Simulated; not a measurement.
C5H12O at 2 levels of theory: results, times and hardware

C5H12O (SMILES CCCCOC) has 18 atoms, and is taken here as neutral and with spin multiplicity 3, which need not be its ground state. A run at the B3LYP/6-31G* level (114 basis functions) needed 57 s, on 1 thread of an Arm Neoverse V2.

Neighbour distances: C–O 1.40 Å, C–C 1.51 to 1.52 Å, C–H 1.09 to 1.10 Å. Single points, run with an electronic-structure code. Settings: unrestricted. Each one ran with 1 thread of an Arm Neoverse V2.

Method  Basis                   Energy (hartree)  Wall time
HF      3-21G (78 functions)    −269.35200        7.8 s
B3LYP   6-31G* (114 functions)  −272.67649        57 s

No ratio is drawn from the two times, since the runs differ in settings.

The B3LYP/6-31G* run was launched with:
    dft run input.yaml --threads 1 --pin off --max-ram 3480MiB --events-out events.jsonl --progress --plain --runs-dir runs

Each time is the wall time of a single run on a host shared with other jobs, which makes it rough. The program was a development build of December 2026, and later builds may differ in speed. Unless noted, its times include a search for a lower state from other starts. Results belong to these settings; their convergence is not shown here.
